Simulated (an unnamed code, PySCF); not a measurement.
What r²SCAN and CCSD(T) cost for CH7GeNSi2

CH7GeNSi2 (SMILES N#C[SiH]([SiH3])[GeH3]) has 12 atoms, and is taken here as neutral and with spin multiplicity 1. A run at the CCSD(T)/def2-SVP level (131 basis functions) finished in 37 s in the unnamed code, on 2 threads of an Intel Xeon at 2.5 GHz (Skylake/Cascade Lake).

Neighbour distances include: Ge–Si 2.38 Å, Si–Si 2.35 Å, Si–C 1.86 Å, C–N 1.17 Å. Single points, run with the unnamed code. Hardware for each run: 2 threads of an Intel Xeon at 2.5 GHz (Skylake/Cascade Lake).

Method   Basis                       Energy (hartree)  Correlation energy (hartree)  Wall time  Notes
MP2      def2-TZVPP (292 functions)  −2750.52705       −0.84807                      25 s       21 frozen orbitals
CCSD(T)  def2-SVP (131 functions)    −2749.89116       −0.79216                      37 s       21 frozen orbitals

No ratio is drawn from the two times, since the runs differ in settings.

Another geometry was used too. Neighbour distances include: Ge–Si 2.35 Å, Si–Si 2.33 Å, Si–C 1.87 Å, C–N 1.15 Å. TDDFT calculation with polarisability, computed with PySCF 2.14.0 (with in-house routines). Settings: def2-SVPD (182 functions); density fitting; PBE0 (6 singlets and 2 triplets). Result: lowest singlet excitation 6.44 eV, HOMO–LUMO gap 7.70 eV.

Neighbour distances include: Ge–Si 2.35 Å, Si–Si 2.33 Å, Si–C 1.87 Å, C–N 1.15 Å. Single point, run with the unnamed code. Settings: def2-SVP (131 functions); no search from other starts. r²SCAN-D4 took 4.5 s on 2 threads of an Intel Xeon at 2.5 GHz (Skylake/Cascade Lake). Result: energy −2752.40349 hartree, HOMO–LUMO gap 6.37 eV.

The CCSD(T)/def2-SVP run was launched with:
    dft run input.yaml --threads 2 --pin off --max-ram 5220MiB --events-out events.jsonl --progress --plain --runs-dir runs

Times are wall-clock times, each measured once on a host shared with other jobs, which makes it rough. The unnamed code was a development build of December 2026, and later builds may differ in speed. Unless noted, its times include a search for a lower state from other starts. The results hold for the settings shown, and need not be converged.
